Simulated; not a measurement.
# The cost of calculations on Tl3Al

The system is a crystal of composition Tl3Al. A relaxation of cell and atoms at the r²SCAN level (8 atoms, 8×8×8 k mesh) finished in 12 min, on 1 thread of an Intel Xeon at 2.5 GHz (Skylake/Cascade Lake).

Starting cell: 8 atoms, space group Cmmm, edges of 6.631 Å, angles of 60°, 25.77 Å³ per atom. Relaxation of cell and atoms, run with an electronic-structure code. Settings: plane waves to 500 eV with PAW; an 8×8×8 k mesh; no spin polarisation. r²SCAN took 12 min on 1 thread of an Intel Xeon at 2.5 GHz (Skylake/Cascade Lake). Result: relaxed volume 27.15 Å³/atom, no gap.

Starting cell: 8 atoms, space group Cmmm, edges of 6.552 Å, angles of 60°, 24.86 Å³ per atom. Relaxation of cell and atoms, run with an electronic-structure code. Settings: plane waves to 420 eV with PAW; an 8×8×8 k mesh; no spin polarisation. PBEsol took 2.1 min on 1 thread of an Intel Xeon Platinum 8375C (Ice Lake). Result: relaxed volume 25.94 Å³/atom, no gap.

The r²SCAN run was launched with `dft run input.yaml --threads 1 --pin off --max-ram 2560MiB --backend cpu --events-out ev --progress --plain --runs-dir out`.

Each time is the wall time of a single run on a shared host, where other jobs can slow it. The program was a development build of December 2026, and later builds may differ in speed. The results hold for the settings shown, and need not be converged.
